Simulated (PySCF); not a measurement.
# What PBE and CCSD(T) cost for SiHCl4F

SiHCl4F has 7 atoms, and is taken here as neutral and with spin multiplicity 1. A run at the CCSD(T)/def2-TZVP level (222 basis functions) needed 13 min in PySCF, on 2 threads of an Intel Xeon 6975P-C (Granite Rapids).

Neighbour distances: Si–Cl 2.01 to 2.04 Å, F–H 0.92 Å. No bond of normal length joins SiCl4 and HF, which come within 2.35 Å. Single points, run with PySCF 2.14.0. Settings: density fitting. Each run used 2 threads of an Intel Xeon 6975P-C (Granite Rapids).

| Method | Basis | Energy (hartree) | Correlation energy (hartree) | HOMO–LUMO gap (eV) | Dipole (D) | Wall time | Notes |
| --- | --- | --- | --- | --- | --- | --- | --- |
| PBE-D4 | def2-TZVPP (255 functions) | −2230.08231 | – | 6.44 | 2.06 | 17 s |  |
| SVWN5 | def2-TZVPP (255 functions) | −2223.36554 | – | 6.31 | 2.12 | 11 s |  |
| r²SCAN-D4 | def2-TZVPP (255 functions) | −2230.88511 | – | 7.21 | 2.06 | 27 s |  |
| B3LYP-D4 | def2-TZVPP (255 functions) | −2231.15475 | – | 8.33 | 2.09 | 16 s |  |
| PBE0-D4 | def2-TZVPP (255 functions) | −2230.25655 | – | 8.90 | 2.08 | 15 s |  |
| ωB97M-V | def2-TZVPP (255 functions) | −2230.94133 | – | 13.23 | 2.06 | 71 s |  |
| PBE-QIDH | def2-TZVPP (255 functions) | −2229.82409 | – | – | – | 14 s | 26 frozen orbitals |
| MP2 | def2-QZVPP (437 functions) | −2228.59337 | −1.25432 | – | – | 12 s | 26 frozen orbitals |
| CCSD(T) | def2-TZVP (222 functions) | −2228.50482 | −1.23264 | – | – | 13 min | 26 frozen orbitals |

At the same numerical settings on the same kind of machine, r²SCAN-D4/def2-TZVPP took about 1.6 times as long as PBE-D4/def2-TZVPP, ωB97M-V/def2-TZVPP about 4.2 times and PBE-QIDH/def2-TZVPP about 0.81 times. A ratio under one can come from fewer iterations or a quieter host. No ratio to PBE-D4/def2-TZVPP is drawn for MP2/def2-QZVPP or CCSD(T)/def2-TZVP, since the runs differ in settings.

The CCSD(T)/def2-TZVP run was launched with `python input.py`.

Each time is the wall time of a single run on a shared host, where other jobs can slow it. The results hold for the settings shown, and need not be converged.
